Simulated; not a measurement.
# The cost of calculations on AlH2OCl3

AlH2OCl3 has 7 atoms, and is taken here with a charge of +1 and with spin multiplicity 2. A run at the PBE0-D4/def2-TZVP level (191 basis functions) needed 7.0 s, on 4 threads of an Arm Neoverse V2, building on an earlier run. Every run below took under ten seconds.

Neighbour distances: Al–Cl 2.11 to 2.14 Å, Al–O 1.98 Å, O–H 0.98 Å. Single points, computed with an electronic-structure code. Settings: def2-TZVP (191 functions); unrestricted; no search from other starts; started from an earlier run. Hardware for each run: 4 threads of an Arm Neoverse V2.
- PBE-D4: 3.6 s; energy −1698.64276 hartree
- r²SCAN-D4: 9.5 s; energy −1699.26387 hartree
- PBE0-D4: 7.0 s; energy −1698.75852 hartree

No ratio to PBE-D4 is drawn for r²SCAN-D4 or PBE0-D4, because of a start from an earlier run.

The PBE0-D4 run was launched with `dft run in.yaml --threads 4 --pin off --events-out ev --progress --plain --max-ram 3916MiB`.

Times are wall-clock times, each measured once on a shared host, where other jobs can slow it. The program was a development build of December 2026, and later builds may differ in speed. The results hold for the settings shown, and need not be converged.
